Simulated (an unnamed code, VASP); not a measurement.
# Timings for Sr3Ti2Ge9O9: HSE06 and more

The system is an interface cell of composition Sr3Ti2Ge9O9. A run at the HSE06 level (23 atoms, 6×6×1 k mesh) took 18 s in the unnamed code, on one NVIDIA H100 GPU and 4 threads of an AMD EPYC 7R13 (Zen 3).

Cell: 23 atoms, edges of 4.074, 4.074 and 22.879 Å, angles of 90°. Single points, computed with the unnamed code. Settings: no spin polarisation. Each run used one NVIDIA H100 GPU and 4 threads of an AMD EPYC 7R13 (Zen 3).
- r²SCAN (plane waves to 500 eV with PAW (an earlier set); 6×6×2 mesh; also forces): 4.6 s; no gap, largest force 0.233 eV/Å
- HSE06 (plane waves to 420 eV with PAW (an earlier set); 6×6×1 mesh): 18 s; gap 0.27 eV

No cost ratio is given, since the runs differ in settings.

Another structure of this composition: 23 atoms, edges of 4.074, 4.074 and 28.443 Å, angles of 90°. Single points with forces and stress, run with VASP 6.6.1. Settings: no spin polarisation.
- PBE (plane waves to 520 eV with PAW (Ge_d, O, Sr_sv, Ti_sv); 8×8×2 mesh): no gap, largest force 0.094 eV/Å
- r²SCAN (plane waves to 580 eV with PAW (Ge_d, O, Sr_sv, Ti_sv); 6×6×1 mesh): no gap, largest force 0.186 eV/Å

Each step of the r²SCAN (VASP) run was launched with `mpirun -np 1 vasp_std > vasp.out`.

Times are wall-clock times, each measured once on a shared host, where other jobs can slow it. Other jobs may have used the GPU too. The times of the unnamed code are those of a development build of December 2026. Gaps lie between the cell's highest filled and lowest empty level on the k mesh. The results hold for the settings shown, and need not be converged.
